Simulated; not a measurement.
# Timings for C39H42: PBE and PBE0

C39H42 has 81 atoms, and is taken here with a charge of +1 and with spin multiplicity 2. A run at the PBE0-D4/def2-SVP level (756 basis functions) needed 24 s, on one NVIDIA H100 GPU and 5 threads of an AMD EPYC 7R13 (Zen 3). Every run below took under a minute.

Neighbour distances: C–C 1.53 to 1.59 Å, C–H 1.11 Å. Single points, computed with an electronic-structure code. Settings: def2-SVP (756 functions); unrestricted; no search from other starts; density fitting. Each run used one NVIDIA H100 GPU and 5 threads of an AMD EPYC 7R13 (Zen 3).
- PBE-D4 (started from an earlier run): 22 s; energy −1508.42755 hartree
- PBE0-D4: 24 s; energy −1508.66296 hartree

No cost ratio is given, since the runs differ in settings.

The PBE0-D4 run was launched with `dft run in.yaml --threads 5 --pin off --events-out ev --progress --plain --max-ram 66560MiB --backend cuda --devices 0, --max-vram 37GiB`.

Each time is the wall time of a single run on a shared host, where other jobs can slow it. Other jobs may have used the GPU too. The times of the program are those of a development build of December 2026. Results belong to these settings; their convergence is not shown here.
